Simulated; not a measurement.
# CHF3Si2: results and run times by method

CHF3Si2 (SMILES F[Si+]=[C][SiH](F)F) has 7 atoms, and is taken here with a charge of +1 and with spin multiplicity 2. A run at the r²SCAN-D4/def2-SVP level (97 basis functions) took 8.4 s, on 2 threads of an Intel Xeon Platinum 8259CL (Cascade Lake). Every run below took under ten seconds.

Neighbour distances: Si–F 1.55 to 1.57 Å, Si–C 1.71 to 1.94 Å, Si–H 1.44 Å. Single points, run with an electronic-structure code. Settings: unrestricted. Hardware for each run: 2 threads of an Intel Xeon Platinum 8259CL (Cascade Lake).

| Method | Basis | Energy (hartree) | Wall time | Notes |
| --- | --- | --- | --- | --- |
| r²SCAN-D4 | def2-SVP (97 functions) | −916.25159 | 8.4 s | no search from other starts |
| HF | STO-3G (39 functions) | −902.99563 | 3.6 s |  |

No cost ratio is given, since the runs differ in settings. ⟨S²⟩ of the unrestricted determinant reaches 1.43, against 0.75 for a pure spin state.

The r²SCAN-D4/def2-SVP run was launched with `dft run input.yaml --threads 2 --pin off --max-ram 4350MiB --events-out events.jsonl --progress --plain --runs-dir runs`.

Times are wall-clock times, each measured once on a host shared with other jobs, which makes it rough. The times of the program are those of a development build of December 2026. Unless noted, its times include a search for a lower state from other starts. The results hold for the settings shown, and need not be converged.
